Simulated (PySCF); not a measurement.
# Timings for YbN6H18: revPBE, TPSSh and more

YbN6H18 has 25 atoms, and is taken here with a charge of +3 and with spin multiplicity 1. A run at the TPSSh level (207 basis functions) needed 37 s in PySCF, on 4 threads of an Arm Neoverse V2, building on an earlier run. Every run below took under a minute.

Neighbour distances: Yb–N 2.49 Å, N–H 1.03 Å. Single points with forces, run with PySCF 2.14.0. Settings: Yb lcecp-1-SVP with ECP59, N def2-SVP, H def2-SVP (207 functions); density fitting; 13 f electrons in the core, outside the multiplicity; started from an earlier run. Each one ran with 4 threads of an Arm Neoverse V2.

| Method | Energy (hartree) | HOMO–LUMO gap (eV) | Wall time |
| --- | --- | --- | --- |
| revPBE | −377.68596 | 6.73 | 19 s |
| TPSS | −377.79841 | 7.02 | 36 s |
| TPSSh | −377.76599 | 8.04 | 37 s |
| ωB97X | −377.69834 | 13.98 | 29 s |

No ratio to revPBE is drawn for TPSS, TPSSh or ωB97X, because of a start from an earlier run.

The TPSSh run was launched with `OMP_NUM_THREADS=4 python run.py`.

Times are wall-clock times, each measured once on a host shared with other jobs, which makes it rough. The results hold for the settings shown, and need not be converged.
